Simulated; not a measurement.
How long does PBE0 take for GeN3H7?

GeN3H7 (SMILES [NH2][GeH]([NH2])[NH2]) has 11 atoms, and is taken here as neutral and with spin multiplicity 3, which need not be its ground state. A run at the PBE0/def2-TZVPD level (228 basis functions) finished in 52 s, on 2 threads of an Intel Xeon Platinum 8259CL (Cascade Lake). Every run below took under a minute.

Neighbour distances: Ge–N 1.83 Å, Ge–H 1.55 Å, N–H 1.02 Å. Single point, run with an electronic-structure code. Settings: def2-TZVPD (228 functions); unrestricted. PBE0 took 52 s on 2 threads of an Intel Xeon Platinum 8259CL (Cascade Lake). Result: energy −2244.92327 hartree.

Another geometry was used too. Neighbour distances: Ge–N 1.83 Å, Ge–H 1.49 Å, N–H 1.01 Å. Single point, run with an electronic-structure code. Settings: def2-SVP (109 functions); unrestricted; no search from other starts. r²SCAN-D4 took 11 s on 2 threads of an Intel Xeon Platinum 8259CL (Cascade Lake). Result: energy −2244.78557 hartree.

The PBE0/def2-TZVPD run was launched with:
    dft run input.yaml --threads 2 --pin off --max-ram 5220MiB --events-out events.jsonl --progress --plain --runs-dir runs

Each time is the wall time of a single run on a shared host, where other jobs can slow it. The program was a development build of December 2026, and later builds may differ in speed. Unless noted, its times include a search for a lower state from other starts. The results hold for the settings shown, and need not be converged.
